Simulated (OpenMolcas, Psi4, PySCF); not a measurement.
# What PBE cost for C2H5Cl

C2H5Cl (SMILES CCCl) has 8 atoms, and is taken here as neutral and with spin multiplicity 3, which need not be its ground state. A run at the CCSD(T)/6-311+G** level (104 basis functions) finished in PySCF, on 1 thread of an Arm Neoverse V2.

Neighbour distances: C–Cl 1.79 Å, C–C 1.51 Å, C–H 1.09 Å. Single points, computed with Psi4 1.11. Settings: 6-311+G** (104 functions); unrestricted.

| Method | Energy (hartree) | Correlation energy (hartree) | Dipole (D) | Wall time | Hardware | Notes |
| --- | --- | --- | --- | --- | --- | --- |
| PBE | −538.91457 | – | 0.90 | 29 s | 1 thread, Intel Xeon 6975P-C (Granite Rapids) | also forces |
| TPSS | −539.25040 | – | 1.03 | 80 s | 1 thread, Intel Xeon 6975P-C (Granite Rapids) | also forces |
| r²SCAN | −539.12784 | – | 1.08 | 63 s | 1 thread, Intel Xeon 6975P-C (Granite Rapids) |  |
| HF | −537.92823 | – | 0.67 | 13 s | 1 thread, AMD EPYC 7R43 (Zen 3) | also forces |
| B3LYP | −539.23156 | – | 0.86 | 31 s | 1 thread, Intel Xeon 6975P-C (Granite Rapids) | also forces |
| BHLYP | −539.14944 | – | 0.72 | 30 s | 1 thread, Intel Xeon 6975P-C (Granite Rapids) | also forces |
| CAM-B3LYP | −539.17007 | – | 0.82 | 52 s | 1 thread, Intel Xeon 6975P-C (Granite Rapids) | also forces |
| DSD-PBEP86 | −538.67940 | – | – | 25 s | 1 thread, Intel Xeon 6975P-C (Granite Rapids) | 7 frozen orbitals; density fitting for correlation |
| MP2 | −538.36558 | −0.43735 | – | 12 s | 1 thread, AMD EPYC 7R43 (Zen 3) | 7 frozen orbitals |
| MP3 | −538.40353 | −0.47530 | – | 19 s | 1 thread, Intel Xeon 6975P-C (Granite Rapids) | 7 frozen orbitals |
| CCSD | −538.41122 | −0.48299 | – | 1.7 min | 1 thread, Intel Xeon 6975P-C (Granite Rapids) | 7 frozen orbitals |

No ratio to PBE is drawn for the higher levels, since the runs differ in hardware or settings. MP2 gives 91 % of the correlation energy of CCSD.

The geometry is the same as above. Single points, run with PySCF 2.14.0. Settings: 6-311+G** (104 functions); unrestricted.

| Method | Energy (hartree) | Correlation energy (hartree) | Dipole (D) | Hardware | Notes |
| --- | --- | --- | --- | --- | --- |
| PBE | −538.91457 | – | 0.90 | 1 thread, Arm Neoverse V2 |  |
| r²SCAN | −539.12786 | – | 1.08 | 1 thread, Arm Neoverse V2 |  |
| B3LYP | −539.23156 | – | 0.86 | 1 thread, Arm Neoverse V2 |  |
| B2PLYP | −538.96313 | – | – | 1 thread, Arm Neoverse V1 | 7 frozen orbitals |
| CCSD(T) | −538.42609 | −0.49786 | – | 1 thread, Arm Neoverse V2 | 7 frozen orbitals |

The geometry is the same as above. Single points, run with OpenMolcas 26.06. Settings: 6-311+G** (104 functions); unrestricted. Hardware for each run: 1 thread of an Arm Neoverse V1.

| Method | Energy (hartree) | Dipole (D) |
| --- | --- | --- |
| PBE | −538.91457 | 0.90 |
| r²SCAN | −539.12790 | 1.08 |
| HF | −537.92823 | 0.67 |
| PBE0 | −538.95743 | 0.91 |

The CCSD(T) run was launched with `OMP_NUM_THREADS=1 python calc.py`.

Each time is the wall time of a single run on a host shared with other jobs, which makes it rough. The results hold for the settings shown, and need not be converged.
